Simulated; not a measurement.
# Timings for CH9B2NSi: ωB97X-V and CAM-B3LYP

CH9B2NSi (SMILES BCB(N)[SiH3]) has 14 atoms, and is taken here as neutral and with spin multiplicity 3, which need not be its ground state. A run at the CAM-B3LYP/def2-TZVPP level (292 basis functions) needed 12 s, on 4 threads of an Intel Xeon Platinum 8581C (Emerald Rapids). Every run below took under a minute.

Neighbour distances include: B–Si 2.02 Å, B–N 1.39 Å, B–C 1.54 to 1.60 Å, Si–H 1.49 Å. Single points with forces, run with an electronic-structure code. Settings: unrestricted. Each run used 4 threads of an Intel Xeon Platinum 8581C (Emerald Rapids).

| Method | Basis | Energy (hartree) | Dipole (D) | Wall time | Notes |
| --- | --- | --- | --- | --- | --- |
| CAM-B3LYP | def2-TZVPP (292 functions) | −437.29327 | 3.11 | 12 s | density fitting |
| ωB97X-V | def2-mTZVPP (153 functions) | −437.26727 | 2.96 | 18 s |  |

No ratio is drawn from the two times, since the runs differ in settings.

The CAM-B3LYP/def2-TZVPP run was launched with `dft run in.yaml --threads 4 --pin off --events-out ev --progress --plain --max-ram 10444MiB`.

Times are wall-clock times, each measured once on a shared host, where other jobs can slow it. The times of the program are those of a development build of December 2026. Unless noted, its times include a search for a lower state from other starts. The results hold for the settings shown, and need not be converged.
